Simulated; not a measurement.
# Timings for CoCuS2: PBE and r²SCAN

The system is a crystal of composition CoCuS2. A run at the r²SCAN level (4 atoms, 12×12×12 k mesh) took 90 s, on 1 thread of an Intel Xeon at 2.5 GHz (Skylake/Cascade Lake). Every run below took under five minutes.

Cell: 4 atoms, space group R-3m, edges of 6.001 Å, angles of 32.4°, 13.81 Å³ per atom. Single points with forces and stress, run with an electronic-structure code. Settings: a 12×12×12 k mesh. Hardware for each run: 1 thread of an Intel Xeon at 2.5 GHz (Skylake/Cascade Lake).
- PBE (plane waves to 420 eV with PAW; spin-polarised; also populations and fields on a grid): 3.8 min; no gap, pressure 0.0 GPa, largest force 0.004 eV/Å
- r²SCAN (plane waves to 500 eV with PAW; no spin polarisation): 90 s; no gap, pressure −1.0 GPa, largest force 0.046 eV/Å

No cost ratio is given, since the runs differ in settings.

The r²SCAN run was launched with `dft run input.yaml --threads 1 --pin off --max-ram 2560MiB --backend cpu --events-out ev --progress --plain --runs-dir out`.

Times are wall-clock times, each measured once on a host shared with other jobs, which makes it rough. The program was a development build of December 2026, and later builds may differ in speed. Some runs may not have reached the lowest state. Results belong to these settings; their convergence is not shown here.
